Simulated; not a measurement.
# How long does PBE0 take for C2H4Li?

C2H4Li (SMILES [Li][CH+]C) has 7 atoms, and is taken here with a charge of +1 and with spin multiplicity 1. A geometry optimisation at the PBE0-D4/def2-TZVP level (100 basis functions) took 30 s, on 2 threads of an Arm Neoverse V1. Every run below took under a minute.

Neighbour distances at the start: C–C 1.42 Å, Li–C 2.09 Å, C–H 1.09 to 1.12 Å. Geometry optimisations, run with an electronic-structure code.

| Method | Basis | Energy (hartree) | Wall time | Hardware |
| --- | --- | --- | --- | --- |
| PBE | def2-SVP (57 functions) | −85.69811 | 31 s | 1 thread, Arm Neoverse V1 |
| r²SCAN-D4 | 6-31G* (53 functions) | −85.84104 | 21 s | 1 thread, AMD EPYC 9R45 (Zen 5) |
| PBE0-D4 | def2-TZVP (100 functions) | −85.81179 | 30 s | 2 threads, Arm Neoverse V1 |

No ratio to PBE/def2-SVP is drawn for r²SCAN-D4/6-31G* or PBE0-D4/def2-TZVP, since the runs differ in hardware and settings.

The PBE0-D4/def2-TZVP run was launched with `dft run in.yaml --threads 2 --pin off --events-out ev --progress --plain --max-ram 4352MiB`.

Each time is the wall time of a single run on a host shared with other jobs, which makes it rough. The times of the program are those of a development build of December 2026. Unless noted, its times include a search for a lower state from other starts. Results belong to these settings; their convergence is not shown here.
